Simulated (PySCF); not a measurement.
# The cost of calculations on C6H10Si

C6H10Si (SMILES C#CC=CC(C)[SiH3]) has 17 atoms, and is taken here as neutral and with spin multiplicity 1. A run at the B3LYP/def2-TZVP level (283 basis functions) finished in 43 s in PySCF, on 1 thread of an Intel Xeon at 2.7 GHz. Every run below took under a minute.

Neighbour distances: Si–C 1.91 Å, C–C 1.21 to 1.53 Å, Si–H 1.49 to 1.50 Å, C–H 1.07 to 1.10 Å. Single points, computed with PySCF 2.14.0 (with in-house routines). Settings: density fitting. Hardware for each run: 1 thread of an Intel Xeon at 2.7 GHz.

| Method | Basis | Energy (hartree) | HOMO–LUMO gap (eV) | Dipole (D) | Wall time | Notes |
| --- | --- | --- | --- | --- | --- | --- |
| BLYP | 6-311G** (194 functions) | −524.00026 | 3.85 | 1.01 | 32 s |  |
| B3LYP | def2-TZVP (283 functions) | −524.18608 | 5.35 | 1.55 | 43 s | continuum solvent, chloroform |

No cost ratio is given, since the runs differ in settings.

Each time is the wall time of a single run on a shared host, where other jobs can slow it. The results hold for the settings shown, and need not be converged.
